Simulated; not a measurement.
# Timings for K8Ta7CrO24: PBEsol and HSE06

The system is a supercell of composition K8Ta7CrO24 with a charge of −1 per cell. A run at the HSE06 level (40 atoms, 1×1×1 shifted k mesh) needed 82 s, on one NVIDIA H100 GPU and 2 threads of an AMD EPYC 7R13 (Zen 3). Every run below took under five minutes.

Cell: 40 atoms, edges of 7.971 Å, angles of 90°, 12.66 Å³ per atom. Single point with forces, populations, fields on a grid and analysis of states, run with an electronic-structure code. Settings: plane waves to 420 eV with PAW; a 1×1×1 shifted k mesh; no spin polarisation; symmetry off. HSE06 took 82 s on one NVIDIA H100 GPU and 2 threads of an AMD EPYC 7R13 (Zen 3). Result: gap 2.44 eV, largest force 0.649 eV/Å.

The forces show that the atoms are well away from equilibrium.

Starting cell: 40 atoms, edges of 7.971 Å, angles of 90°, 12.66 Å³ per atom. Its atoms' positions may differ from those above. Relaxation of the atoms, computed with an electronic-structure code. Further output: populations and fields on a grid. Settings: plane waves to 420 eV with PAW; a 1×1×1 shifted k mesh; spin-polarised; symmetry off. PBEsol took 76 s on one NVIDIA H100 GPU and 2 threads of an AMD EPYC 7R13 (Zen 3). Result: gap 0.20 eV, net moment 2.00 μB.

The HSE06 run was launched with `dft run in.yaml --threads 2 --pin off --max-ram 30400MiB --runs-dir r --events-out ev --progress --plain --backend cuda --devices 0, --max-vram 18GiB`.

Each time is the wall time of a single run on a shared host, where other jobs can slow it. Other jobs may have used the GPU too. The times of the program are those of a development build of December 2026. With spin, its times can include a search for a lower state. Gaps lie between the cell's highest filled and lowest empty level on the k mesh. The 1×1×1 mesh is coarse, and a denser one would cost more. The results hold for the settings shown, and need not be converged.
